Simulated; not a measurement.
# How long does CCSD(T) take for C4H4CuN3S?

C4H4CuN3S has 13 atoms, and is taken here as neutral and with spin multiplicity 1. A run at the CCSD(T)/def2-SVP level (167 basis functions) needed 23 s, on 4 threads of an AMD EPYC 9B45 (Zen 5), building on an earlier run.

Neighbour distances include: Cu–N 1.81 Å, Cu–C 1.86 Å, C–S 1.61 Å, C–N 1.20 to 1.39 Å. Single points, computed with an electronic-structure code. Settings: no search from other starts. Each run used 4 threads of an AMD EPYC 9B45 (Zen 5).

| Method | Basis | Energy (hartree) | Correlation energy (hartree) | HOMO–LUMO gap (eV) | Dipole (D) | Wall time | Notes |
| --- | --- | --- | --- | --- | --- | --- | --- |
| PBE-D4 | def2-TZVP (323 functions) | −2357.23002 | – | 2.49 | 13.54 | 2.2 s | started from an earlier run; also forces |
| r²SCAN-D4 | def2-TZVP (323 functions) | −2357.79020 | – | 2.85 | – | 2.9 s | started from an earlier run |
| HF | STO-3G (66 functions) | −2326.48266 | – | 6.66 | – | 1.8 s |  |
| LC-ωPBE | def2-TZVP (323 functions) | −2357.43432 | – | 9.08 | – | 2.4 s | started from an earlier run |
| PBE0-D4 | def2-TZVP (323 functions) | −2357.24865 | – | 4.40 | – | 3.4 s | started from an earlier run |
| r²SCANh-D4 | def2-TZVP (323 functions) | −2357.74172 | – | 3.56 | – | 4.4 s | started from an earlier run |
| B2PLYP | def2-TZVP (323 functions) | −2357.31451 | – | – | – | 5.5 s | 21 frozen orbitals; started from an earlier run |
| MP2 | def2-TZVP (323 functions) | −2355.60991 | −1.84456 | – | – | 3.9 s | 21 frozen orbitals; started from an earlier run |
| RPA@PBE | def2-TZVP (323 functions) | −2356.31781 | −2.68867 | – | – | 4.8 s | 21 frozen orbitals; started from an earlier run |
| CCSD(T) | def2-SVP (167 functions) | −2354.56049 | −1.51914 | – | – | 23 s | 21 frozen orbitals; started from an earlier run |

No ratio to PBE-D4/def2-TZVP is drawn for the higher levels, since the runs differ in settings.

The CCSD(T)/def2-SVP run was launched with `dft run in.yaml --threads 4 --pin off --events-out ev --progress --plain --max-ram 4787MiB`.

Each time is the wall time of a single run on a shared host, where other jobs can slow it. The times of the program are those of a development build of December 2026. Results belong to these settings; their convergence is not shown here.
